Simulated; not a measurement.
# The cost of calculations on TaAg3Tl3

The system is a crystal of composition TaAg3Tl3. A run at the r²SCAN level (7 atoms, 6×6×6 k mesh) needed 73 s, on 1 thread of an Intel Xeon at 2.5 GHz (Skylake/Cascade Lake). Every run below took under five minutes.

Cell: 7 atoms, space group R-3m, edges of 5.957 Å, angles of 64.2°, 23.31 Å³ per atom. Single points with forces and stress, run with an electronic-structure code. Settings: a 6×6×6 k mesh; no spin polarisation. Hardware for each run: 1 thread of an Intel Xeon at 2.5 GHz (Skylake/Cascade Lake).
- PBE (plane waves to 420 eV with PAW): 34 s; no gap, pressure 0.0 GPa
- r²SCAN (plane waves to 500 eV with PAW): 73 s; no gap, pressure −2.4 GPa

No cost ratio is given, since the runs differ in settings.

The r²SCAN run was launched with `dft run input.yaml --threads 1 --pin off --max-ram 2560MiB --backend cpu --events-out ev --progress --plain --runs-dir out`.

Times are wall-clock times, each measured once on a shared host, where other jobs can slow it. The program was a development build of December 2026, and later builds may differ in speed. Results belong to these settings; their convergence is not shown here.
